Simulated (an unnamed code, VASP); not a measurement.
# What r²SCAN cost for SrAg2C2

The system is a crystal of composition SrAg2C2. A run at the r²SCAN level (5 atoms, 6×6×6 k mesh) needed 11 s in the unnamed code, on 1 thread of an Arm Neoverse V2.

Starting cell: 5 atoms, space group I4/mmm, edges of 5.616 Å, angles of 138.8°, 138.8° and 59.7°, 15.21 Å³ per atom. Relaxation of cell and atoms, computed with VASP 6.6.1. Settings: plane waves to 600 eV with PAW (Ag, C, Sr_sv); a 12×12×12 k mesh; no spin polarisation; PBEsol. Result: relaxed volume 15.21 Å³/atom, no gap.

Another cell: 5 atoms, space group I4/mmm, edges of 5.836 Å, angles of 139.6°, 139.6° and 58.5°, 16.54 Å³ per atom. Single point with forces and stress, computed with the unnamed code. Settings: plane waves to 500 eV with PAW; a 6×6×6 k mesh; no spin polarisation. r²SCAN took 11 s on 1 thread of an Arm Neoverse V2. Result: no gap, pressure −7.3 GPa, largest force 1.535 eV/Å.

The forces show that the atoms are well away from equilibrium.

The r²SCAN run was launched with `dft run input.yaml --threads 1 --pin off --max-ram 2560MiB --backend cpu --events-out ev --progress --plain --runs-dir out`.

Each time is the wall time of a single run on a shared host, where other jobs can slow it. The times of the unnamed code are those of a development build of December 2026. Results belong to these settings; their convergence is not shown here.
